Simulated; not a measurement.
# K2S: results and run times by method

K2S has 3 atoms, and is taken here with a charge of +1 and with spin multiplicity 2. A run at the CCSD(T)/def2-TZVPP level (108 basis functions) took 5.5 s, on 4 threads of an Arm Neoverse V2, building on an earlier run.

Neighbour distances: K–S 2.96 Å. Single points, computed with an electronic-structure code. Settings: unrestricted; no search from other starts. Hardware for each run: 4 threads of an Arm Neoverse V2.

| Method | Basis | Energy (hartree) | Correlation energy (hartree) | Wall time | Notes |
| --- | --- | --- | --- | --- | --- |
| LDA | def2-TZVP (103 functions) | −1593.07960 | – | 2.9 s | started from an earlier run |
| PBE-D4 | def2-TZVP (103 functions) | −1597.32479 | – | 7.0 s | started from an earlier run |
| r²SCAN-D4 | def2-TZVP (103 functions) | −1597.83932 | – | 24 s | started from an earlier run |
| HF | def2-TZVP (103 functions) | −1595.78674 | – | 1.1 s | started from an earlier run |
| B3LYP-D4 | 6-31G (67 functions) | −1597.88445 | – | 10 s |  |
| BHLYP-D4 | def2-TZVP (103 functions) | −1597.96570 | – | 11 s | started from an earlier run |
| HSE06-D4 | def2-TZVP (103 functions) | −1597.43378 | – | 10 s | started from an earlier run |
| MP2 | def2-TZVP (103 functions) | −1596.24454 | −0.45780 | 1.1 s | 15 frozen orbitals; started from an earlier run |
| RPA@PBE | def2-TZVP (103 functions) | −1596.51331 | −0.74578 | 4.4 s | 15 frozen orbitals; started from an earlier run |
| CCSD(T) | def2-TZVPP (108 functions) | −1596.30101 | −0.51423 | 5.5 s | 15 frozen orbitals; started from an earlier run |

No ratio to PBE-D4/def2-TZVP is drawn for the higher levels, because of different settings or a start from an earlier run.

The CCSD(T)/def2-TZVPP run was launched with `dft run in.yaml --threads 4 --pin off --events-out ev --progress --plain --max-ram 3916MiB`.

Times are wall-clock times, each measured once on a host shared with other jobs, which makes it rough. The times of the program are those of a development build of December 2026. The results hold for the settings shown, and need not be converged.
